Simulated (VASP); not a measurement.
TaSi2 at 2 levels of theory: results, times and hardware

The system is a crystal of composition TaSi2. A relaxation of cell and atoms at the r²SCAN level (6 atoms, 4×4×4 k mesh) finished in 4.1 min in VASP, with 1 MPI rank on an Intel Xeon Platinum 8488C (Sapphire Rapids).

Starting cell: 6 atoms, space group Fd-3m, edges of 4.977 Å, angles of 60°, 14.53 Å³ per atom. Relaxations of cell and atoms, computed with VASP 6.6.1. Settings: plane waves to 600 eV with PAW (Si, Ta_pv); a 4×4×4 k mesh; no spin polarisation.

Method  Relaxed volume (Å³/atom)  Gap (eV)  Wall time  Hardware
PBE     14.02                     none      60 s       1 MPI rank, Intel Xeon Platinum 8259CL (Cascade Lake)
r²SCAN  13.67                     none      4.1 min    1 MPI rank, Intel Xeon Platinum 8488C (Sapphire Rapids)

No cost ratio is given, since the runs differ in hardware and settings. The cell relaxes to 13.67 Å³ per atom with r²SCAN, against 14.02 with PBE. The time of r²SCAN includes a first step with PBE, which took 23 s.

Each step of the r²SCAN run was launched with:
    mpirun -np 1 vasp_std > vasp.out

Each time is the wall time of a single run on a shared host, where other jobs can slow it. The results hold for the settings shown, and need not be converged.
